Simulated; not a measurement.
# C2H5GaO: results and run times by method

C2H5GaO has 9 atoms, and is taken here as neutral and with spin multiplicity 1. A run at the r²SCAN-D4/def2-SVP level (99 basis functions) took 1.3 s, on 2 threads of an Arm Neoverse V2. Every run below took under ten seconds.

Neighbour distances: Ga–O 1.74 Å, C–C 1.32 Å, O–H 0.95 Å, C–H 1.08 Å. No bond of normal length joins C2H4 and GaHO, which come within 3.21 Å. Single points, run with an electronic-structure code. Each run used 2 threads of an Arm Neoverse V2.

| Method | Basis | Energy (hartree) | Wall time | Notes |
| --- | --- | --- | --- | --- |
| r²SCAN-D4 | def2-SVP (99 functions) | −2078.82632 | 1.3 s | no search from other starts |
| HF | STO-3G (38 functions) | −2052.33405 | 0.58 s |  |

No cost ratio is given, since the runs differ in settings.

The r²SCAN-D4/def2-SVP run was launched with `dft run input.yaml --threads 2 --pin off --max-ram 4350MiB --events-out events.jsonl --progress --plain --runs-dir runs`.

Times are wall-clock times, each measured once on a host shared with other jobs, which makes it rough. The program was a development build of December 2026, and later builds may differ in speed. Unless noted, its times include a search for a lower state from other starts. Results belong to these settings; their convergence is not shown here.
